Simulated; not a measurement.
# WH5OClF: results and run times by method

WH5OClF has 9 atoms, and is taken here as neutral and with spin multiplicity 2. A geometry optimisation at the B3LYP-D4/def2-SVP level (103 basis functions) finished in 16 s, on 4 threads of an AMD EPYC 9B45 (Zen 5).

Neighbour distances at the start include: W–Cl 2.35 Å, W–F 1.87 Å, W–O 1.89 Å, W–H 1.73 to 1.81 Å. Geometry optimisation, run with an electronic-structure code. Settings: def2-SVP (103 functions); unrestricted; core potential. B3LYP-D4 took 16 s on 4 threads of an AMD EPYC 9B45 (Zen 5). Result: energy −705.19280 hartree, dipole 3.15 D.

Neighbour distances at the start include: W–Cl 2.30 Å, W–F 1.88 Å, W–O 1.92 Å, W–H 1.70 to 1.84 Å. Geometry optimisation, computed with an electronic-structure code. Settings: def2-SVP (103 functions); unrestricted; core potential. PBE-D4 took 73 s on 4 threads of an Arm Neoverse V2. Result: energy −704.81775 hartree, dipole 2.53 D.

The B3LYP-D4 run was launched with `dft run input.yaml --threads 4 --pin off --max-ram 5120MiB --backend cpu --events-out ev --progress --plain --runs-dir out`.

Each time is the wall time of a single run on a shared host, where other jobs can slow it. The program was a development build of December 2026, and later builds may differ in speed. Unless noted, its times include a search for a lower state from other starts. Results belong to these settings; their convergence is not shown here.
